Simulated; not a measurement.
# How long does CCSD(T) take for C2H4OS2?

C2H4OS2 (SMILES C=C(O)SS) has 9 atoms, and is taken here as neutral and with spin multiplicity 1. A run at the CCSD(T)/def2-TZVPP level (233 basis functions) finished in 2.8 min, on 4 threads of an Arm Neoverse N1. Every run below took under five minutes.

Neighbour distances include: S–S 2.04 Å, C–S 1.78 Å, C–O 1.34 Å, C–C 1.33 Å. Single points, computed with an electronic-structure code. Each run used 4 threads of an Arm Neoverse N1.

| Method | Basis | Energy (hartree) | Correlation energy (hartree) | HOMO–LUMO gap (eV) | Dipole (D) | Wall time | Notes |
| --- | --- | --- | --- | --- | --- | --- | --- |
| PBE-D4 | def2-TZVPP (233 functions) | −949.79008 | – | 3.36 | 1.49 | 3.7 s | also forces |
| r²SCAN-D4 | def2-TZVPP (233 functions) | −950.16350 | – | 3.76 | 1.51 | 7.0 s | also forces |
| PBE0-D4 | def2-TZVPP (233 functions) | −949.85408 | – | 5.47 | – | 4.8 s |  |
| ωB97M-V | def2-TZVPP (233 functions) | −950.19704 | – | 9.71 | 1.58 | 17 s | also forces |
| ωB97X-V | def2-TZVPP (233 functions) | −950.12384 | – | 9.97 | – | 12 s |  |
| B2PLYP | def2-TZVPP (233 functions) | −949.92240 | – | – | – | 8.5 s | 13 frozen orbitals |
| MP2 | def2-QZVPP (431 functions) | −949.06312 | −0.98656 | – | – | 31 s | 13 frozen orbitals |
| CCSD(T) | def2-TZVPP (233 functions) | −949.04799 | −1.00109 | – | – | 2.8 min | 13 frozen orbitals |

With matching settings and hardware, r²SCAN-D4/def2-TZVPP took about 1.9 times as long as PBE-D4/def2-TZVPP, and ωB97M-V/def2-TZVPP about 4.5 times. No ratio to PBE-D4/def2-TZVPP is drawn for the other higher levels, since the runs differ in settings.

The CCSD(T)/def2-TZVPP run was launched with `dft run in.yaml --threads 4 --pin off --events-out ev --progress --plain --max-ram 10444MiB`.

Each time is the wall time of a single run on a shared host, where other jobs can slow it. The times of the program are those of a development build of December 2026. Unless noted, its times include a search for a lower state from other starts. The results hold for the settings shown, and need not be converged.
